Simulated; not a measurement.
# C5H7ClS: results and run times by method

C5H7ClS (SMILES S=C1CCC(Cl)C1) has 14 atoms, and is taken here as neutral and with spin multiplicity 3, which need not be its ground state. A run at the PBE0/def2-SVPD level (210 basis functions) took 12 s, on 4 threads of an Arm Neoverse V1. Every run below took under a minute.

Neighbour distances: C–Cl 1.82 Å, C–S 1.63 Å, C–C 1.52 to 1.54 Å, C–H 1.11 Å. Single point, computed with an electronic-structure code. Settings: def2-SVPD (210 functions); unrestricted. PBE0 took 12 s on 4 threads of an Arm Neoverse V1. Result: energy −1052.14715 hartree.

Another geometry was used too. Neighbour distances: C–Cl 1.80 Å, C–S 1.62 Å, C–C 1.50 to 1.53 Å, C–H 1.09 Å. Single point, run with an electronic-structure code. Settings: def2-SVP (141 functions); unrestricted; no search from other starts. r²SCAN-D4 took 4.5 s on 4 threads of an Arm Neoverse V1. Result: energy −1052.47370 hartree.

The PBE0/def2-SVPD run was launched with `dft run input.yaml --threads 4 --pin off --max-ram 7830MiB --events-out events.jsonl --progress --plain --runs-dir runs`.

Each time is the wall time of a single run on a host shared with other jobs, which makes it rough. The times of the program are those of a development build of December 2026. Unless noted, its times include a search for a lower state from other starts. Results belong to these settings; their convergence is not shown here.
